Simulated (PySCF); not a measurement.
# What BLYP and PBE0 cost for C4H4O

C4H4O (SMILES C#C[CH+][CH]O) has 9 atoms, and is taken here with a charge of +1 and with spin multiplicity 2. A run at the PBE0-D3(BJ)/def2-TZVP level (179 basis functions) needed 31 s in PySCF, on 1 thread of an Intel Xeon at 2.5 GHz. Every run below took under a minute.

Neighbour distances: C–O 1.28 Å, C–C 1.23 to 1.41 Å, O–H 0.98 Å, C–H 1.08 to 1.10 Å. Single points, computed with PySCF 2.14.0 (with in-house routines). Settings: unrestricted; density fitting. Each one ran with 1 thread of an Intel Xeon at 2.5 GHz.

| Method | Basis | Energy (hartree) | Wall time |
| --- | --- | --- | --- |
| BLYP-D3(BJ) | aug-pcseg-1 (151 functions) | −229.57482 | 33 s |
| M06-2X | def2-SV(P) (78 functions) | −229.35894 | 19 s |
| PBE0-D3(BJ) | def2-TZVP (179 functions) | −229.47711 | 31 s |

No ratio to BLYP-D3(BJ)/aug-pcseg-1 is drawn for M06-2X/def2-SV(P) or PBE0-D3(BJ)/def2-TZVP, since the runs differ in settings.

Each time is the wall time of a single run on a host shared with other jobs, which makes it rough. The results hold for the settings shown, and need not be converged.
